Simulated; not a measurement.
# How long does r²SCAN take for GaSi2H2OF?

GaSi2H2OF (SMILES [F][Ga]1[O][SiH]=[SiH]1) has 7 atoms, and is taken here as neutral and with spin multiplicity 1. A run at the r²SCAN-D4/def2-SVP level (106 basis functions) needed 1.1 s, on 2 threads of an Intel Xeon 6975P-C (Granite Rapids). Every run below took under ten seconds.

Neighbour distances include: Ga–Si 2.62 Å, Ga–F 1.82 Å, Ga–O 2.24 Å, Si–Si 2.34 Å. Single points, run with an electronic-structure code. Each one ran with 2 threads of an Intel Xeon 6975P-C (Granite Rapids).
- r²SCAN-D4 (def2-SVP, 106 functions; no search from other starts): 1.1 s; energy −2679.41967 hartree, HOMO–LUMO gap 2.04 eV
- HF (STO-3G, 48 functions): 0.28 s; energy −2645.01879 hartree

No ratio is drawn from the two times, since the runs differ in settings.

The r²SCAN-D4/def2-SVP run was launched with `dft run input.yaml --threads 2 --pin off --max-ram 4350MiB --events-out events.jsonl --progress --plain --runs-dir runs`.

Each time is the wall time of a single run on a host shared with other jobs, which makes it rough. The program was a development build of December 2026, and later builds may differ in speed. Unless noted, its times include a search for a lower state from other starts. Results belong to these settings; their convergence is not shown here.
